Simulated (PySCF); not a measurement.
# The cost of calculations on C2H2Rb

C2H2Rb has 5 atoms, and is taken here with a charge of +1 and with spin multiplicity 1. A run at the PBE0-D3(BJ)/def2-TZVP level (107 basis functions) needed 2.5 s in PySCF, on 1 thread of an Arm Neoverse N1. Every run below took under ten seconds.

Neighbour distances: Rb–C 3.35 Å, C–C 1.21 Å, C–H 1.08 Å. Single points, run with PySCF 2.14.0 (with in-house routines). Settings: def2-TZVP (107 functions); density fitting; core potential. Each one ran with 1 thread of an Arm Neoverse N1.

| Method | Energy (hartree) | HOMO–LUMO gap (eV) | Wall time |
| --- | --- | --- | --- |
| LDA | −100.46599 | 6.00 | 3.5 s |
| OPBE | −101.33655 | 5.76 | 4.2 s |
| r²SCAN-D3(BJ) | −101.26403 | 6.95 | 7.2 s |
| B97-2 | −101.30259 | 7.40 | 2.6 s |
| CAM-B3LYP-D3(BJ) | −101.23064 | 9.51 | 3.0 s |
| PBE0-D3(BJ) | −101.19719 | 7.66 | 2.5 s |

No ratio to LDA is drawn for the higher levels, because of different settings or a very short run.

Each time is the wall time of a single run on a shared host, where other jobs can slow it. Results belong to these settings; their convergence is not shown here.
